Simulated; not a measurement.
# What HF and r²SCAN cost for InNH2OCl

InNH2OCl has 6 atoms, and is taken here with a charge of +1 and with spin multiplicity 1. A run at the r²SCAN-D4/def2-SVP level (82 basis functions) finished in 0.76 s, on 2 threads of an Intel Xeon 6975P-C (Granite Rapids).

Neighbour distances: In–Cl 2.78 Å, O–Cl 1.94 Å, N–O 1.28 Å, N–H 1.02 Å. Single points, run with an electronic-structure code. Hardware for each run: 2 threads of an Intel Xeon 6975P-C (Granite Rapids).

| Method | Basis | Energy (hartree) | HOMO–LUMO gap (eV) | Wall time | Notes |
| --- | --- | --- | --- | --- | --- |
| r²SCAN-D4 | def2-SVP (82 functions) | −780.93819 | 3.01 | 0.76 s | no search from other starts; core potential |
| HF | STO-3G (48 functions) | −6265.96393 | – | 0.34 s |  |

No cost ratio is given, since the runs differ in settings.

The r²SCAN-D4/def2-SVP run was launched with `dft run input.yaml --threads 2 --pin off --max-ram 4350MiB --events-out events.jsonl --progress --plain --runs-dir runs`.

Times are wall-clock times, each measured once on a shared host, where other jobs can slow it. The program was a development build of December 2026, and later builds may differ in speed. Unless noted, its times include a search for a lower state from other starts. The results hold for the settings shown, and need not be converged.
